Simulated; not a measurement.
# BGeSiH2Br: results and run times by method

BGeSiH2Br has 6 atoms, and is taken here as neutral and with spin multiplicity 3, which need not be its ground state. A run at the PBE0/def2-TZVPD level (209 basis functions) finished in 31 s, on 2 threads of an Intel Xeon Platinum 8375C (Ice Lake). Every run below took under a minute.

Neighbour distances include: Ge–Br 2.62 Å, Ge–Si 2.33 Å, B–Br 2.02 Å, B–Si 1.92 Å. Single point, run with an electronic-structure code. Settings: def2-TZVPD (209 functions); unrestricted. PBE0 took 31 s on 2 threads of an Intel Xeon Platinum 8375C (Ice Lake). Result: energy −4965.91785 hartree.

Another geometry was used too. Neighbour distances include: Ge–Br 2.61 Å, Ge–Si 2.31 Å, B–Br 2.01 Å, B–Si 1.89 Å. Single point, run with an electronic-structure code. Settings: def2-SVP (106 functions); unrestricted; no search from other starts. r²SCAN-D4 took 3.3 s on 2 threads of an Intel Xeon Platinum 8375C (Ice Lake). Result: energy −4965.87076 hartree.

The PBE0/def2-TZVPD run was launched with `dft run input.yaml --threads 2 --pin off --max-ram 4350MiB --events-out events.jsonl --progress --plain --runs-dir runs`.

Times are wall-clock times, each measured once on a shared host, where other jobs can slow it. The times of the program are those of a development build of December 2026. Unless noted, its times include a search for a lower state from other starts. Results belong to these settings; their convergence is not shown here.
